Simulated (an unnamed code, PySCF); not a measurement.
# Timings for C3H9O4P: PBE, CCSD(T) and more

C3H9O4P (SMILES COP(=O)(OC)OC) has 17 atoms, and is taken here as neutral and with spin multiplicity 1. A run at the CCSD(T)/def2-SVP level (161 basis functions) needed 36 s in the unnamed code, on 8 threads of an Arm Neoverse V2.

Neighbour distances: P–O 1.48 to 1.62 Å, C–O 1.43 Å, C–H 1.10 Å. Single points, computed with the unnamed code. Settings: def2-SVP (161 functions). Hardware for each run: 8 threads of an Arm Neoverse V2.

| Method | Energy (hartree) | Correlation energy (hartree) | Wall time | Notes |
| --- | --- | --- | --- | --- |
| BLYP | −761.48545 | – | 1.1 s |  |
| PBE | −760.98057 | – | 1.1 s |  |
| r²SCAN | −761.37394 | – | 2.2 s |  |
| HF | −758.66971 | – | 0.54 s |  |
| B3LYP | −761.63437 | – | 1.3 s |  |
| PBE0-D4 | −761.04327 | – | 1.3 s |  |
| ωB97M-V | −761.44524 | – | 5.1 s |  |
| B2PLYP | −761.08591 | – | 2.3 s | 12 frozen orbitals |
| MP2 | −759.94318 | −1.27344 | 1.0 s | 12 frozen orbitals |
| RPA@PBE | −760.57904 | −1.99180 | 2.1 s | 12 frozen orbitals |
| CCSD(T) | −760.03939 | −1.36964 | 36 s | 12 frozen orbitals |

With matching settings and hardware, B2PLYP took about 2.2 times as long as PBE, MP2 about as long and RPA@PBE about 2.0 times. No ratio to PBE is drawn for CCSD(T), since the runs differ in settings. MP2 gives 93 % of the correlation energy of CCSD(T).

Another geometry was used too. Neighbour distances: P–O 1.48 to 1.60 Å, C–O 1.42 Å, C–H 1.10 Å. NMR calculations, run with PySCF 2.14.0 (with in-house routines). Settings: pcSseg-1 (188 functions); density fitting. Each one ran with 1 thread of an Arm Neoverse V2.

| Method | Mean C shielding (ppm) | Mean H shielding (ppm) | HOMO–LUMO gap (eV) |
| --- | --- | --- | --- |
| LDA | 125.6 | 27.05 | 6.97 |
| B3LYP | 125.4 | 27.69 | 9.06 |

The CCSD(T)/def2-SVP run was launched with `dft run run.yaml --threads 8 --pin off --max-ram 17400MiB --events-out events.jsonl --progress --plain --runs-dir runs`.

Each time is the wall time of a single run on a host shared with other jobs, which makes it rough. The unnamed code was a development build of December 2026, and later builds may differ in speed. Unless noted, its times include a search for a lower state from other starts. The results hold for the settings shown, and need not be converged.
